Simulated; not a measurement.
The cost of calculations on ZnNH3ClF

ZnNH3ClF has 7 atoms, and is taken here as neutral and with spin multiplicity 1. A geometry optimisation at the PBE0/def2-mTZVP level (102 basis functions) took 38 s, on 2 threads of an Intel Xeon 6975P-C (Granite Rapids).

Neighbour distances at the start: Zn–Cl 2.10 Å, Zn–N 1.90 Å, F–H 0.92 Å, N–H 1.01 Å. No bond of normal length joins ZnNH2Cl and HF, which come within 2.31 Å. Geometry optimisation, run with an electronic-structure code. Settings: def2-mTZVP (102 functions). PBE0 took 38 s on 2 threads of an Intel Xeon 6975P-C (Granite Rapids). Result: energy −2395.62046 hartree, dipole 6.29 D.

Neighbour distances at the start: Zn–Cl 2.11 Å, Zn–N 1.90 Å, F–H 0.92 Å, N–H 1.03 Å. No bond of normal length joins ZnNH2Cl and HF, which come within 2.31 Å. Geometry optimisation, computed with an electronic-structure code. Settings: def2-SVP (92 functions). PBE-D4 took 19 s on 2 threads of an Intel Xeon Platinum 8488C (Sapphire Rapids). Result: energy −2394.95206 hartree, dipole 5.66 D.

The PBE0/def2-mTZVP run was launched with:
    dft run input.yaml --threads 2 --pin off --max-ram 3072MiB --backend cpu --events-out ev --progress --plain --runs-dir out

Each time is the wall time of a single run on a shared host, where other jobs can slow it. The times of the program are those of a development build of December 2026. Unless noted, its times include a search for a lower state from other starts. The results hold for the settings shown, and need not be converged.
